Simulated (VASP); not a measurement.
# PbSeO4: results and run times by method

The system is a periodic cell of composition PbSeO4. A run at the r²SCAN level (24 atoms, 3×4×4 k mesh) needed 4.4 min in VASP, on one NVIDIA H100 GPU and 4 MPI ranks on an AMD EPYC 7R13 (Zen 3). Every run below took under five minutes.

Cell: 24 atoms, space group Pnma, edges of 8.592, 5.630 and 7.129 Å, angles of 90°, 14.37 Å³ per atom. Single points with forces, stress and field gradients, computed with VASP 6.6.1. Settings: a 3×4×4 k mesh; no spin polarisation.

| Method | Basis | Gap (eV) | Pressure (GPa) | Largest force (eV/Å) | Wall time | Hardware |
| --- | --- | --- | --- | --- | --- | --- |
| PBEsol | PAW (O, Pb_d, Se), 520 eV | 3.31 | 0.6 | 0.185 | 2.1 min | 1 × NVIDIA H100 + 1 MPI rank, AMD EPYC 7R13 (Zen 3) |
| r²SCAN | PAW (O, Pb_d, Se), 580 eV | 3.91 | −0.4 | 0.441 | 4.4 min | 1 × NVIDIA H100 + 4 MPI ranks, AMD EPYC 7R13 (Zen 3) |

No cost ratio is given, since the runs differ in hardware and settings. The time of r²SCAN includes a first step with PBE, which took 2.0 min.

Each step of the r²SCAN run was launched with `mpirun -np 4 vasp_std > vasp.out`.

Each time is the wall time of a single run on a shared host, where other jobs can slow it. Other jobs may have used the GPU too. Gaps are read on the k mesh, which can miss the band edges. The results hold for the settings shown, and need not be converged.
